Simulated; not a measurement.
# C2H7SZn at 2 levels of theory: results, times and hardware

C2H7SZn (SMILES C[SH+][CH2][ZnH]) has 11 atoms, and is taken here with a charge of +1 and with spin multiplicity 1. A run at the r²SCAN-D4/def2-SVP level (112 basis functions) took 2.6 s, on 2 threads of an Intel Xeon at 2.7 GHz.

Neighbour distances include: Zn–C 2.09 Å, C–S 1.81 to 1.82 Å, Zn–H 1.49 Å, S–H 1.36 Å. Single points, computed with an electronic-structure code. Hardware for each run: 2 threads of an Intel Xeon at 2.7 GHz.

| Method | Basis | Energy (hartree) | Wall time | Notes |
| --- | --- | --- | --- | --- |
| r²SCAN-D4 | def2-SVP (112 functions) | −2257.17877 | 2.6 s | no search from other starts |
| HF | STO-3G (44 functions) | −2229.04451 | 1.3 s |  |

No cost ratio is given, since the runs differ in settings.

The r²SCAN-D4/def2-SVP run was launched with `dft run input.yaml --threads 2 --pin off --max-ram 4350MiB --events-out events.jsonl --progress --plain --runs-dir runs`.

Each time is the wall time of a single run on a shared host, where other jobs can slow it. The program was a development build of December 2026, and later builds may differ in speed. Unless noted, its times include a search for a lower state from other starts. The results hold for the settings shown, and need not be converged.
